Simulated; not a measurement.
# What PBE and HSE06 cost for CdSi47C48

The system is a supercell of composition CdSi47C48 with a charge of −1 per cell. A run at the HSE06 level (96 atoms, 1×1×1 shifted k mesh) finished in 5.0 min, on 8 threads of an Intel Xeon 6975P-C (Granite Rapids), building on an earlier run. Every run below took under ten minutes.

Cell: 96 atoms, edges of 10.718, 10.718 and 10.129 Å, angles of 90°, 90° and 120°, 10.50 Å³ per atom. Single points with forces, computed with an electronic-structure code. Settings: spin-polarised; total moment held. Each one ran with 8 threads of an Intel Xeon 6975P-C (Granite Rapids).

| Method | Basis | k mesh | Gap (eV) | Largest force (eV/Å) | Net moment (μB) | Wall time | Notes |
| --- | --- | --- | --- | --- | --- | --- | --- |
| PBE | PAW (an earlier set), 420 eV | 2×2×2 shifted | 0.03 | 0.164 | 1.00 | 52 s | started from an earlier run; also populations, field gradients and analysis of states |
| r²SCAN | PAW (an earlier set), 500 eV | 1×1×1 shifted | 0.24 | 0.087 | 1.00 | 36 s |  |
| HSE06 | PAW (an earlier set), 420 eV | 1×1×1 shifted | – | 0.132 | – | 5.0 min | started from an earlier run; also populations, field gradients and analysis of states |

No ratio to PBE is drawn for r²SCAN or HSE06, since the runs differ in settings. At one k point in this cell, the results of HSE06 may be off.

The HSE06 run was launched with `dft run input.yaml --threads 8 --pin off --max-ram 19783MiB --backend cpu --events-out ev --progress --plain --runs-dir out`.

Times are wall-clock times, each measured once on a shared host, where other jobs can slow it. The times of the program are those of a development build of December 2026. With spin, its times can include a search for a lower state. Gaps lie between the cell's highest filled and lowest empty level on the k mesh. Results belong to these settings; their convergence is not shown here.
